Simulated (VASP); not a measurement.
# Ti2SiC2O2 at 3 levels of theory: results, times and hardware

The system is an interface cell of composition Ti2SiC2O2. A run at the HSE06 level (7 atoms, 6×6×1 k mesh) took 47 min in VASP, with 4 MPI ranks on an Intel Xeon Platinum 8259CL (Cascade Lake).

Cell: 7 atoms, edges of 3.046, 3.046 and 22.600 Å, angles of 90°, 90° and 120°. Single points with forces, stress and fields on a grid, computed with VASP 6.6.1. Settings: no spin polarisation.
- PBE (plane waves to 520 eV with PAW (C, O, Si, Ti_sv); 12×12×1 mesh): 3.8 min with 1 MPI rank on an Intel Xeon Platinum 8259CL (Cascade Lake); gap 0.06 eV, largest force 0.316 eV/Å
- r²SCAN+rVV10 (plane waves to 580 eV with PAW (C, O, Si, Ti_sv); 12×12×1 mesh): 11 min with 1 MPI rank on an Intel Xeon Platinum 8488C (Sapphire Rapids); gap 0.08 eV, largest force 0.086 eV/Å
- HSE06 (plane waves to 520 eV with PAW (C, O, Si, Ti_sv); 6×6×1 mesh): 47 min with 4 MPI ranks on an Intel Xeon Platinum 8259CL (Cascade Lake); gap 0.45 eV, largest force 0.273 eV/Å

No ratio to PBE is drawn for r²SCAN+rVV10 or HSE06, since the runs differ in hardware and settings. The times of r²SCAN+rVV10 and HSE06 include a first step with PBE, which took 2.6 min and 60 s.

Each step of the HSE06 run was launched with `mpirun -np 4 vasp_std > vasp.out`.

Times are wall-clock times, each measured once on a host shared with other jobs, which makes it rough. Gaps lie between the cell's highest filled and lowest empty level on the k mesh. The results hold for the settings shown, and need not be converged.
